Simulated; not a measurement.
# The cost of calculations on CH4AlClSi

CH4AlClSi (SMILES C[SiH+][Al][Cl]) has 8 atoms, and is taken here with a charge of +1 and with spin multiplicity 2. A run at the CCSD(T)/def2-SVP level (88 basis functions) finished in 6.0 s, on 2 threads of an Arm Neoverse V2. Every run below took under a minute.

Neighbour distances include: Al–Cl 2.04 Å, Al–Si 2.40 Å, Si–C 1.86 Å, Si–H 1.49 Å. Single points, run with an electronic-structure code. Settings: unrestricted. Each one ran with 2 threads of an Arm Neoverse V2.

| Method | Basis | Energy (hartree) | Correlation energy (hartree) | Wall time | Notes |
| --- | --- | --- | --- | --- | --- |
| PBE0 | def2-TZVPD (205 functions) | −1032.00206 | – | 11 s | also forces |
| MP2 | def2-TZVPP (213 functions) | −1030.89510 | −0.50943 | 4.5 s | 16 frozen orbitals |
| CCSD(T) | def2-SVP (88 functions) | −1030.45499 | −0.45917 | 6.0 s | 16 frozen orbitals |

No ratio to PBE0/def2-TZVPD is drawn for MP2/def2-TZVPP or CCSD(T)/def2-SVP, since the runs differ in settings.

Another geometry was used too. Neighbour distances include: Al–Cl 2.00 Å, Al–Si 2.43 Å, Si–C 1.91 Å, Si–H 1.49 Å. Single point, run with an electronic-structure code. Settings: def2-SVP (88 functions); unrestricted; no search from other starts. r²SCAN-D4 took 3.0 s on 2 threads of an Arm Neoverse V2. Result: energy −1031.94031 hartree.

The CCSD(T)/def2-SVP run was launched with `dft run input.yaml --threads 2 --pin off --max-ram 4350MiB --events-out events.jsonl --progress --plain --runs-dir runs`.

Each time is the wall time of a single run on a shared host, where other jobs can slow it. The program was a development build of December 2026, and later builds may differ in speed. Unless noted, its times include a search for a lower state from other starts. Results belong to these settings; their convergence is not shown here.
